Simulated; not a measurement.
# What PBE and CCSD(T) cost for CH6AlB

CH6AlB has 9 atoms, and is taken here as neutral and with spin multiplicity 1. A run at the CCSD(T)/def2-TZVPP level (188 basis functions) needed 25 s, on 2 threads of an Arm Neoverse V1.

Neighbour distances include: Al–C 2.12 Å, Al–B 1.95 Å, B–C 1.46 Å, Al–H 1.58 Å. No bond of normal length joins CH4AlB and H2, which come within 2.82 Å. Single points, run with an electronic-structure code. Settings: def2-TZVPP (188 functions). Hardware for each run: 2 threads of an Arm Neoverse V1.
- PBE-D4: 1.6 s; energy −308.68013 hartree
- r²SCAN-D4: 3.3 s; energy −308.84637 hartree
- B3LYP-D4: 2.4 s; energy −308.96341 hartree
- PBE0-D4: 2.4 s; energy −308.71473 hartree, HOMO–LUMO gap 5.72 eV
- ωB97M-V: 7.5 s; energy −308.84971 hartree
- CCSD(T) (7 frozen orbitals): 25 s; energy −308.31697 hartree, correlation energy −0.44664 hartree

On like hardware and at like settings, r²SCAN-D4 took about 2.0 times as long as PBE-D4, ωB97M-V about 4.6 times and CCSD(T) about 15 times.

The CCSD(T) run was launched with `dft run in.yaml --threads 2 --pin off --events-out ev --progress --plain --max-ram 4352MiB`.

Each time is the wall time of a single run on a host shared with other jobs, which makes it rough. The times of the program are those of a development build of December 2026. Unless noted, its times include a search for a lower state from other starts. The results hold for the settings shown, and need not be converged.
